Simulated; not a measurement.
# What PBE and r²SCAN cost for Sr4Bi

The system is a crystal of composition Sr4Bi. A run at the r²SCAN level (5 atoms, 8×8×8 k mesh) needed 74 s, on 1 thread of an Arm Neoverse V1.

Cell: 5 atoms, space group I4/mmm, edges of 7.865 Å, angles of 94.3°, 94.3° and 148.2°, 49.26 Å³ per atom. Single points with forces and stress, computed with an electronic-structure code. Settings: an 8×8×8 k mesh; no spin polarisation. Each run used 1 thread of an Arm Neoverse V1.

| Method | Basis | Gap (eV) | Pressure (GPa) | Largest force (eV/Å) | Wall time | Notes |
| --- | --- | --- | --- | --- | --- | --- |
| PBE | PAW, 420 eV | none | 0.0 | 0.003 | 2.5 min | also bands on a path, DOS, Bader charges, populations and fields on a grid |
| r²SCAN | PAW, 500 eV | none | −0.1 | 0.149 | 74 s |  |

No ratio is drawn from the two times, since the runs differ in settings.

The r²SCAN run was launched with `dft run input.yaml --threads 1 --pin off --max-ram 2560MiB --backend cpu --events-out ev --progress --plain --runs-dir out`.

Times are wall-clock times, each measured once on a shared host, where other jobs can slow it. The times of the program are those of a development build of December 2026. Results belong to these settings; their convergence is not shown here.
